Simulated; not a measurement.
# CH6AlOSi at 4 levels of theory: results, times and hardware

CH6AlOSi (SMILES C[SiH+][O][AlH2]) has 10 atoms, and is taken here with a charge of +1 and with spin multiplicity 1. A run at the CCSD(T)/def2-SVP level (94 basis functions) took 3.3 s, on 2 threads of an Arm Neoverse V1. Every run below took under ten seconds.

Neighbour distances include: Si–O 1.57 Å, Al–O 1.80 Å, Si–C 1.82 Å, Si–H 1.48 Å. Single points, run with an electronic-structure code. Each one ran with 2 threads of an Arm Neoverse V1.

| Method | Basis | Energy (hartree) | Correlation energy (hartree) | HOMO–LUMO gap (eV) | Wall time | Notes |
| --- | --- | --- | --- | --- | --- | --- |
| PBE0 | def2-TZVPD (217 functions) | −648.36575 | – | 5.60 | 6.6 s | also forces |
| MP2 | def2-TZVPP (230 functions) | −647.57896 | −0.58516 | – | 4.2 s | 12 frozen orbitals |
| CCSD(T) | def2-SVP (94 functions) | −647.18625 | −0.52549 | – | 3.3 s | 12 frozen orbitals |

No ratio to PBE0/def2-TZVPD is drawn for MP2/def2-TZVPP or CCSD(T)/def2-SVP, since the runs differ in settings.

Another geometry was used too. Neighbour distances include: Si–O 1.58 Å, Al–O 1.75 Å, Si–C 1.87 Å, Si–H 1.45 Å. Single point, run with an electronic-structure code. Settings: def2-SVP (94 functions); no search from other starts. r²SCAN-D4 took 1.6 s on 2 threads of an Arm Neoverse V1. Result: energy −648.28296 hartree.

The CCSD(T)/def2-SVP run was launched with `dft run input.yaml --threads 2 --pin off --max-ram 4350MiB --events-out events.jsonl --progress --plain --runs-dir runs`.

Times are wall-clock times, each measured once on a shared host, where other jobs can slow it. The times of the program are those of a development build of December 2026. Unless noted, its times include a search for a lower state from other starts. The results hold for the settings shown, and need not be converged.
